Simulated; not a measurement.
# What PBE and CCSD(T) cost for ReO3

ReO3 has 4 atoms, and is taken here as neutral and with spin multiplicity 4, which need not be its ground state. A run at the CCSD(T)/def2-TZVPP level (149 basis functions) finished in 2.7 min, on 4 threads of an Arm Neoverse V1, building on an earlier run. Every run below took under five minutes.

Neighbour distances: Re–O 1.70 to 1.92 Å, O–O 1.47 Å. Single points, computed with an electronic-structure code. Settings: unrestricted; no search from other starts; core potential; started from an earlier run. Hardware for each run: 4 threads of an Arm Neoverse V1.

| Method | Basis | Energy (hartree) | Correlation energy (hartree) | Wall time | Notes |
| --- | --- | --- | --- | --- | --- |
| PBE-D4 | def2-TZVP (133 functions) | −303.82794 | – | 1.6 s |  |
| revPBE-D4 | def2-TZVP (133 functions) | −304.02441 | – | 1.6 s |  |
| r²SCAN-D4 | def2-TZVP (133 functions) | −303.93177 | – | 3.9 s |  |
| HF | def2-TZVP (133 functions) | −302.10698 | – | 1.8 s |  |
| LC-ωPBE | def2-TZVP (133 functions) | −303.84445 | – | 2.4 s |  |
| PBE0-D4 | def2-TZVP (133 functions) | −303.73079 | – | 2.1 s |  |
| B2PLYP | def2-TZVP (133 functions) | −303.69276 | – | 3.4 s | 3 frozen orbitals |
| MP2 | def2-TZVP (133 functions) | −303.19871 | −1.09172 | 1.7 s | 3 frozen orbitals |
| RPA@PBE | def2-TZVP (133 functions) | −303.61040 | −1.59938 | 3.2 s | 3 frozen orbitals |
| CCSD(T) | def2-TZVPP (149 functions) | −303.32540 | −1.21104 | 2.7 min | 3 frozen orbitals |

No ratio to PBE-D4/def2-TZVP is drawn for the higher levels, because of different settings or a start from an earlier run. ⟨S²⟩ of the unrestricted determinant reaches 4.00, against 3.75 for a pure spin state.

The CCSD(T)/def2-TZVPP run was launched with `dft run in.yaml --threads 4 --pin off --events-out ev --progress --plain --max-ram 3916MiB`.

Times are wall-clock times, each measured once on a shared host, where other jobs can slow it. The times of the program are those of a development build of December 2026. The results hold for the settings shown, and need not be converged.
